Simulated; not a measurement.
# The cost of calculations on SiAsH3

SiAsH3 has 5 atoms, and is taken here with a charge of +1 and with spin multiplicity 4, which need not be its ground state. A run at the CCSDT(Q)/cc-pVDZ level (60 basis functions) finished in 26 s, on 1 thread of an Arm Neoverse V2. Every run below took under a minute.

Neighbour distances: Si–As 2.36 Å, As–H 1.53 Å, Si–H 1.49 Å. Single points, computed with an electronic-structure code. Settings: cc-pVDZ (60 functions). Hardware for each run: 1 thread of an Arm Neoverse V2.

| Method | Energy (hartree) | Correlation energy (hartree) | Wall time | Notes |
| --- | --- | --- | --- | --- |
| PBE | −2526.21117 | – | 4.3 s | unrestricted |
| r²SCAN | −2526.66466 | – | 9.0 s | unrestricted |
| HF | −2524.47573 | – | 0.87 s | unrestricted |
| B3LYP | −2526.76286 | – | 2.4 s | unrestricted |
| PBE0 | −2526.30759 | – | 2.4 s | unrestricted |
| ωB97M-V | −2526.54173 | – | 12 s | unrestricted |
| B2PLYP | −2526.14929 | – | 2.7 s | 19 frozen orbitals; unrestricted |
| MP2 | −2524.62405 | −0.15326 | 1.1 s | 19 frozen orbitals; restricted open-shell |
| RPA@PBE | −2524.77530 | −0.33255 | 6.0 s | 19 frozen orbitals; unrestricted |
| CCSD(T) | −2524.66901 | −0.19328 | 3.4 s | 19 frozen orbitals; unrestricted |
| CCSDT(Q) | −2524.67051 | −0.19478 | 26 s | 19 frozen orbitals; unrestricted |

No ratio to PBE is drawn for the higher levels, because of different settings or searches for a lower state. CCSDT(Q) lies 1.50 millihartree below CCSD(T).

The CCSDT(Q) run was launched with `dft run in.yaml --threads 1 --pin off --events-out ev --progress --plain --max-ram 2393MiB`.

Times are wall-clock times, each measured once on a host shared with other jobs, which makes it rough. The times of the program are those of a development build of December 2026. Unless noted, its times include a search for a lower state from other starts. The results hold for the settings shown, and need not be converged.
